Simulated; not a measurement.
How long does PBE0 take for C2H7NSSi?

C2H7NSSi (SMILES C=C(N)[SiH2]S) has 12 atoms, and is taken here as neutral and with spin multiplicity 1. A geometry optimisation at the PBE0/STO-3G level (40 basis functions) needed 22 s, on 1 thread of an Arm Neoverse V2. Every run below took under five minutes.

Neighbour distances at the start include: Si–S 2.18 Å, Si–C 1.95 Å, C–N 1.42 Å, C–C 1.33 Å. Geometry optimisations, computed with an electronic-structure code.

Method     Basis                     Energy (hartree)  Dipole (D)  Wall time  Hardware                    Notes
revPBE-D4  def2-SVP (113 functions)  −822.41121        1.55        1.7 min    2 threads, Arm Neoverse V1
PBE0       STO-3G (40 functions)     −813.01078        2.13        22 s       1 thread, Arm Neoverse V2   no search from other starts

No ratio is drawn from the two times, since the runs differ in hardware and settings.

The PBE0/STO-3G run was launched with:
    dft run input.yaml --threads 1 --pin off --max-ram 2048MiB --backend cpu --events-out ev --progress --plain --runs-dir out

Each time is the wall time of a single run on a shared host, where other jobs can slow it. The program was a development build of December 2026, and later builds may differ in speed. Unless noted, its times include a search for a lower state from other starts. Results belong to these settings; their convergence is not shown here.
